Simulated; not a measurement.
# The cost of calculations on InSiH5O

InSiH5O has 8 atoms, and is taken here as neutral and with spin multiplicity 1. A run at the CCSD(T)/def2-TZVPP level (193 basis functions) needed 60 s, on 2 threads of an AMD EPYC 7B13 (Zen 3). Every run below took under five minutes.

Neighbour distances: In–O 2.04 Å, Si–H 1.48 to 1.49 Å, O–H 0.96 Å. No bond of normal length joins InHO and SiH4, which come within 2.74 Å. Single points, run with an electronic-structure code. Settings: core potential. Hardware for each run: 2 threads of an AMD EPYC 7B13 (Zen 3).

| Method | Basis | Energy (hartree) | Correlation energy (hartree) | HOMO–LUMO gap (eV) | Dipole (D) | Wall time | Notes |
| --- | --- | --- | --- | --- | --- | --- | --- |
| LDA | def2-TZVPP (193 functions) | −555.85646 | – | 3.67 | – | 1.1 s |  |
| BLYP-D4 | def2-TZVPP (193 functions) | −557.88166 | – | 3.64 | – | 2.0 s |  |
| B97M-V | def2-TZVPP (193 functions) | −557.82842 | – | 3.81 | – | 6.5 s |  |
| r²SCAN-D4 | def2-TZVPP (193 functions) | −557.92745 | – | 4.15 | 2.34 | 3.8 s | also forces |
| HSE06-D4 | def2-TZVPP (193 functions) | −557.70531 | – | 4.66 | – | 2.9 s |  |
| PBE0-D4 | def2-TZVPP (193 functions) | −557.71753 | – | 5.40 | – | 2.6 s |  |
| ωB97X-V | def2-TZVPP (193 functions) | −557.82706 | – | 9.25 | – | 7.0 s |  |
| PBE-QIDH | def2-TZVPP (193 functions) | −557.41124 | – | – | – | 5.5 s | 10 frozen orbitals |
| MP2 | def2-QZVPP (359 functions) | −556.88785 | −0.88774 | – | – | 14 s | 10 frozen orbitals |
| RPA@PBE | def2-TZVPP (193 functions) | −556.99921 | −1.06616 | – | – | 6.0 s | 10 frozen orbitals |
| CCSD(T) | def2-TZVPP (193 functions) | −556.69834 | −0.71258 | – | – | 60 s | 10 frozen orbitals |

With matching settings and hardware, PBE-QIDH/def2-TZVPP took about 4.8 times as long as LDA/def2-TZVPP, RPA@PBE/def2-TZVPP about 5.2 times and CCSD(T)/def2-TZVPP about 52 times. No ratio to LDA/def2-TZVPP is drawn for r²SCAN-D4/def2-TZVPP or MP2/def2-QZVPP, since the runs differ in settings.

The CCSD(T)/def2-TZVPP run was launched with `dft run in.yaml --threads 2 --pin off --events-out ev --progress --plain --max-ram 4352MiB`.

Each time is the wall time of a single run on a host shared with other jobs, which makes it rough. The times of the program are those of a development build of December 2026. Unless noted, its times include a search for a lower state from other starts. The results hold for the settings shown, and need not be converged.
